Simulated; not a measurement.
# How long does CCSD(T) take for C2H9ClSi2?

C2H9ClSi2 (SMILES C[SiH]([SiH3])CCl) has 14 atoms, and is taken here as neutral and with spin multiplicity 1. A run at the CCSD(T)/def2-SVP level (127 basis functions) took 8.4 s, on 2 threads of an Intel Xeon 6975P-C (Granite Rapids). Every run below took under a minute.

Neighbour distances include: Si–Si 2.35 Å, C–Cl 1.81 Å, Si–C 1.88 to 1.90 Å, Si–H 1.49 to 1.50 Å. Single points, computed with an electronic-structure code. Hardware for each run: 2 threads of an Intel Xeon 6975P-C (Granite Rapids).

| Method | Basis | Energy (hartree) | Correlation energy (hartree) | Wall time | Notes |
| --- | --- | --- | --- | --- | --- |
| MP2 | def2-TZVPP (314 functions) | −1119.20908 | −0.79751 | 10 s | 17 frozen orbitals |
| CCSD(T) | def2-SVP (127 functions) | −1118.68391 | −0.72418 | 8.4 s | 17 frozen orbitals |

No ratio is drawn from the two times, since the runs differ in settings.

Another geometry was used too. Neighbour distances include: Si–Si 2.32 Å, C–Cl 1.79 Å, Si–C 1.91 to 1.92 Å, Si–H 1.46 to 1.47 Å. Single point, run with an electronic-structure code. Settings: def2-SVP (127 functions); no search from other starts. r²SCAN-D4 took 1.6 s on 2 threads of an Intel Xeon 6975P-C (Granite Rapids). Result: energy −1120.29501 hartree, HOMO–LUMO gap 6.34 eV.

The CCSD(T)/def2-SVP run was launched with `dft run input.yaml --threads 2 --pin off --max-ram 5220MiB --events-out events.jsonl --progress --plain --runs-dir runs`.

Each time is the wall time of a single run on a shared host, where other jobs can slow it. The times of the program are those of a development build of December 2026. Unless noted, its times include a search for a lower state from other starts. The results hold for the settings shown, and need not be converged.
